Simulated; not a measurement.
# Ga2H4O2F2: results and run times by method

Ga2H4O2F2 has 10 atoms, and is taken here as neutral and with spin multiplicity 1. A run at the r²SCAN-D4/def2-SVP level (140 basis functions) needed 4.2 s, on 2 threads of an Arm Neoverse V1. Every run below took under ten seconds.

Neighbour distances include: Ga–Ga 2.64 Å, Ga–F 1.78 to 1.82 Å, Ga–O 1.75 to 2.32 Å, Ga–H 1.51 Å. Single points, computed with an electronic-structure code. Each one ran with 2 threads of an Arm Neoverse V1.

| Method | Basis | Energy (hartree) | HOMO–LUMO gap (eV) | Wall time | Notes |
| --- | --- | --- | --- | --- | --- |
| r²SCAN-D4 | def2-SVP (140 functions) | −4201.44462 | 4.26 | 4.2 s | no search from other starts |
| HF | STO-3G (60 functions) | −4147.81943 | – | 0.75 s |  |

No ratio is drawn from the two times, since the runs differ in settings.

The r²SCAN-D4/def2-SVP run was launched with `dft run input.yaml --threads 2 --pin off --max-ram 6090MiB --events-out events.jsonl --progress --plain --runs-dir runs`.

Each time is the wall time of a single run on a host shared with other jobs, which makes it rough. The times of the program are those of a development build of December 2026. Unless noted, its times include a search for a lower state from other starts. Results belong to these settings; their convergence is not shown here.
